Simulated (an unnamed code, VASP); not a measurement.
# Timings for CaH8O4Cl2: PBE and r²SCAN

The system is a periodic cell of composition CaH8O4Cl2. A run at the r²SCAN level (30 atoms, 4×3×3 k mesh) finished in 1.8 min in the unnamed code, on 1 thread of an Arm Neoverse V1.

Cell: 30 atoms, space group P2_1/c, edges of 6.090, 7.794 and 8.939 Å, angles of 90°, 109.9° and 90°, 13.29 Å³ per atom. Single points with forces, stress, populations and field gradients, computed with the unnamed code. Settings: a 4×3×3 k mesh; no spin polarisation. Hardware for each run: 1 thread of an Arm Neoverse V1.
- PBE (plane waves to 420 eV with PAW): 47 s; gap 5.33 eV, pressure −0.1 GPa, largest force 0.119 eV/Å
- r²SCAN (plane waves to 500 eV with PAW): 1.8 min; gap 5.92 eV, pressure −1.8 GPa, largest force 0.588 eV/Å

No ratio is drawn from the two times, since the runs differ in settings.

Another cell: 30 atoms, space group P2_1/c, edges of 6.139, 7.667 and 8.901 Å, angles of 90°, 111° and 90°, 13.04 Å³ per atom. Single point with forces, stress and field gradients, run with VASP 6.6.1. Settings: plane waves to 580 eV with PAW (Ca_sv, Cl, H, O); a 4×3×3 k mesh; no spin polarisation; r²SCAN on one NVIDIA H100 GPU and 1 MPI rank on an AMD EPYC 7R13 (Zen 3). Result: gap 5.95 eV, pressure −1.2 GPa, largest force 0.417 eV/Å.

The r²SCAN (unnamed code) run was launched with `dft run input.yaml --threads 1 --pin off --max-ram 2560MiB --backend cpu --events-out ev --progress --plain --runs-dir out`.

Times are wall-clock times, each measured once on a shared host, where other jobs can slow it. The unnamed code was a development build of December 2026, and later builds may differ in speed. Gaps are read on the k mesh, which can miss the band edges. Results belong to these settings; their convergence is not shown here.
